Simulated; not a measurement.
# The cost of calculations on C2H3AlO

C2H3AlO has 7 atoms, and is taken here with a charge of +1 and with spin multiplicity 2. A run at the r²SCAN-D4/def2-SVP level (75 basis functions) took 3.3 s, on 1 thread of an Arm Neoverse V2. Every run below took under ten seconds.

Neighbour distances: Al–C 1.92 Å, C–C 1.21 Å, O–H 0.96 Å, C–H 1.08 Å. No bond of normal length joins C2HAl and H2O, which come within 1.77 Å. Single points, run with an electronic-structure code. Settings: unrestricted. Hardware for each run: 1 thread of an Arm Neoverse V2.
- r²SCAN-D4 (def2-SVP, 75 functions; no search from other starts): 3.3 s; energy −394.97070 hartree
- HF (STO-3G, 27 functions): 0.22 s; energy −389.11383 hartree

No ratio is drawn from the two times, since the runs differ in settings. ⟨S²⟩ of the unrestricted determinant reaches 1.11, against 0.75 for a pure spin state.

The r²SCAN-D4/def2-SVP run was launched with `dft run input.yaml --threads 1 --pin off --max-ram 2610MiB --events-out events.jsonl --progress --plain --runs-dir runs`.

Times are wall-clock times, each measured once on a host shared with other jobs, which makes it rough. The times of the program are those of a development build of December 2026. Unless noted, its times include a search for a lower state from other starts. Results belong to these settings; their convergence is not shown here.
